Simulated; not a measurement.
# What PBE and CCSD(T) cost for SbH3Br

SbH3Br has 5 atoms, and is taken here with a charge of −1 and with spin multiplicity 1. A run at the CCSD(T)/def2-TZVPPD level (164 basis functions) took 13 s, on 4 threads of an AMD EPYC 9R45 (Zen 5). Every run below took under a minute.

Neighbour distances: Sb–Br 3.20 Å, Sb–H 1.71 to 1.78 Å. Single points, computed with an electronic-structure code. Settings: core potential. Each one ran with 4 threads of an AMD EPYC 9R45 (Zen 5).

| Method | Basis | Energy (hartree) | Correlation energy (hartree) | HOMO–LUMO gap (eV) | Wall time | Notes |
| --- | --- | --- | --- | --- | --- | --- |
| BLYP-D4 | def2-TZVPPD (164 functions) | −2816.26012 | – | – | 0.55 s |  |
| PBE-D4 | def2-TZVPPD (164 functions) | −2815.88733 | – | – | 0.50 s |  |
| B97M-V | def2-TZVPPD (164 functions) | −2815.82394 | – | – | 1.6 s |  |
| r²SCAN-D4 | def2-TZVPPD (164 functions) | −2816.36034 | – | – | 0.80 s |  |
| B3LYP-D4 | def2-TZVPPD (164 functions) | −2816.41024 | – | – | 0.70 s |  |
| PBE0-D4 | def2-TZVPPD (164 functions) | −2815.98966 | – | 5.12 | 0.65 s |  |
| ωB97M-V | def2-TZVPPD (164 functions) | −2816.08591 | – | – | 1.9 s |  |
| B2PLYP | def2-TZVPPD (164 functions) | −2815.68502 | – | – | 1.2 s | 13 frozen orbitals |
| MP2 | def2-QZVPPD (285 functions) | −2814.74750 | −1.22183 | – | 2.7 s | 13 frozen orbitals |
| CCSD(T) | def2-TZVPPD (164 functions) | −2814.17274 | −0.69786 | – | 13 s | 13 frozen orbitals |

On like hardware and at like settings, ωB97M-V/def2-TZVPPD took about 1.2 times as long as B97M-V/def2-TZVPPD, B2PLYP/def2-TZVPPD about 0.77 times and CCSD(T)/def2-TZVPPD about 8.1 times. A ratio under one can come from fewer iterations or a quieter host. No ratio to B97M-V/def2-TZVPPD is drawn for B3LYP-D4/def2-TZVPPD, PBE0-D4/def2-TZVPPD or MP2/def2-QZVPPD, because of different settings or a very short run.

The CCSD(T)/def2-TZVPPD run was launched with `dft run in.yaml --threads 4 --pin off --events-out ev --progress --plain --max-ram 9574MiB`.

Times are wall-clock times, each measured once on a shared host, where other jobs can slow it. The program was a development build of December 2026, and later builds may differ in speed. Unless noted, its times include a search for a lower state from other starts. The results hold for the settings shown, and need not be converged.
